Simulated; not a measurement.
# C4H7NSSi: results and run times by method

C4H7NSSi (SMILES [SiH3]c1ccn(S)c1) has 14 atoms, and is taken here as neutral and with spin multiplicity 1. A run at the CCSD(T)/def2-SVP level (141 basis functions) finished in 13 s, on 2 threads of an Intel Xeon 6975P-C (Granite Rapids). Every run below took under a minute.

Neighbour distances include: N–S 1.72 Å, Si–C 1.86 Å, C–N 1.38 to 1.39 Å, C–C 1.37 to 1.44 Å. Single points, computed with an electronic-structure code. Each one ran with 2 threads of an Intel Xeon 6975P-C (Granite Rapids).

| Method | Basis | Energy (hartree) | Correlation energy (hartree) | Wall time | Notes |
| --- | --- | --- | --- | --- | --- |
| MP2 | def2-TZVPP (337 functions) | −897.66248 | −1.14157 | 9.9 s | 15 frozen orbitals |
| CCSD(T) | def2-SVP (141 functions) | −897.06858 | −1.01973 | 13 s | 15 frozen orbitals |

No ratio is drawn from the two times, since the runs differ in settings.

Another geometry was used too. Neighbour distances include: N–S 1.70 Å, Si–C 1.87 Å, C–N 1.36 to 1.37 Å, C–C 1.36 to 1.42 Å. Single point, computed with an electronic-structure code. Settings: def2-SVP (141 functions); no search from other starts. r²SCAN-D4 took 1.6 s on 2 threads of an Intel Xeon 6975P-C (Granite Rapids). Result: energy −898.49167 hartree, HOMO–LUMO gap 4.67 eV.

The CCSD(T)/def2-SVP run was launched with `dft run input.yaml --threads 2 --pin off --max-ram 5220MiB --events-out events.jsonl --progress --plain --runs-dir runs`.

Times are wall-clock times, each measured once on a host shared with other jobs, which makes it rough. The times of the program are those of a development build of December 2026. Unless noted, its times include a search for a lower state from other starts. The results hold for the settings shown, and need not be converged.
